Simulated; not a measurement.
C3H8AlFO at 3 levels of theory: results, times and hardware

C3H8AlFO (SMILES C[O][Al]([CH3])[CH2]F) has 14 atoms, and is taken here as neutral and with spin multiplicity 1. A run at the CCSD(T)/def2-SVP level (128 basis functions) needed 15 s, on 2 threads of an Intel Xeon Platinum 8488C (Sapphire Rapids). Every run below took under a minute.

Neighbour distances include: Al–O 1.70 Å, Al–C 1.95 to 1.99 Å, C–F 1.40 Å, C–O 1.40 Å. Single points, computed with an electronic-structure code. Hardware for each run: 2 threads of an Intel Xeon Platinum 8488C (Sapphire Rapids).

Method   Basis                       Energy (hartree)  Correlation energy (hartree)  Wall time  Notes
MP2      def2-TZVPP (309 functions)  −535.73563        −1.08666                      7.5 s      10 frozen orbitals
CCSD(T)  def2-SVP (128 functions)    −535.14807        −0.93539                      15 s       10 frozen orbitals

No cost ratio is given, since the runs differ in settings.

Another geometry was used too. Neighbour distances include: Al–O 1.64 Å, Al–C 1.99 to 2.03 Å, C–F 1.41 Å, C–O 1.40 Å. Single point, run with an electronic-structure code. Settings: def2-SVP (128 functions); no search from other starts. r²SCAN-D4 took 1.6 s on 2 threads of an Intel Xeon Platinum 8488C (Sapphire Rapids). Result: energy −536.17054 hartree, HOMO–LUMO gap 5.22 eV.

The CCSD(T)/def2-SVP run was launched with:
    dft run input.yaml --threads 2 --pin off --max-ram 5220MiB --events-out events.jsonl --progress --plain --runs-dir runs

Each time is the wall time of a single run on a host shared with other jobs, which makes it rough. The program was a development build of December 2026, and later builds may differ in speed. Unless noted, its times include a search for a lower state from other starts. Results belong to these settings; their convergence is not shown here.
